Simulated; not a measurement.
The cost of calculations on HfH4O4

HfH4O4 has 9 atoms, and is taken here as neutral and with spin multiplicity 3, which need not be its ground state. A run at the PBE0-D4/def2-TZVP level (188 basis functions) needed 4.0 s, on 4 threads of an Arm Neoverse V2. Every run below took under ten seconds.

Neighbour distances: Hf–O 1.92 to 2.30 Å, O–O 1.48 Å, Hf–H 1.86 Å, O–H 0.96 to 0.97 Å. Single points, computed with an electronic-structure code. Settings: def2-TZVP (188 functions); unrestricted; no search from other starts; core potential. Each run used 4 threads of an Arm Neoverse V2.

Method     Energy (hartree)  Wall time  Notes
PBE-D4     −351.11816        2.9 s      started from an earlier run
r²SCAN-D4  −351.28535        6.0 s      started from an earlier run
PBE0-D4    −351.06414        4.0 s

No ratio to PBE-D4 is drawn for r²SCAN-D4 or PBE0-D4, because of different settings or a start from an earlier run.

The PBE0-D4 run was launched with:
    dft run in.yaml --threads 4 --pin off --events-out ev --progress --plain --max-ram 3916MiB

Times are wall-clock times, each measured once on a host shared with other jobs, which makes it rough. The program was a development build of December 2026, and later builds may differ in speed. Results belong to these settings; their convergence is not shown here.
